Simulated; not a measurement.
Zn4TeS3: results and run times by method

The system is a crystal of composition Zn4TeS3. A run at the r²SCAN level (8 atoms, 6×6×6 k mesh) needed 42 s, on 2 threads of an Arm Neoverse V1.

Cell: 8 atoms, space group I-42m, edges of 6.813 Å, angles of 131.7°, 131.7° and 70.7°, 21.59 Å³ per atom. Single points with forces, stress and bands on a path, run with an electronic-structure code. Settings: a 6×6×6 k mesh; no spin polarisation. Hardware for each run: 2 threads of an Arm Neoverse V1.

Method  Basis        Gap (eV)  Pressure (GPa)  Largest force (eV/Å)  Wall time
PBE     PAW, 420 eV  1.62      2.0             0.009                 20 s
r²SCAN  PAW, 500 eV  2.12      0.0             0.001                 42 s

No ratio is drawn from the two times, since the runs differ in settings.

The r²SCAN run was launched with:
    dft run input.yaml --threads 2 --pin off --max-ram 3686MiB --backend cpu --events-out ev --progress --plain --runs-dir out

Each time is the wall time of a single run on a shared host, where other jobs can slow it. The times of the program are those of a development build of December 2026. Gaps are read on the k mesh, which can miss the band edges. The results hold for the settings shown, and need not be converged.
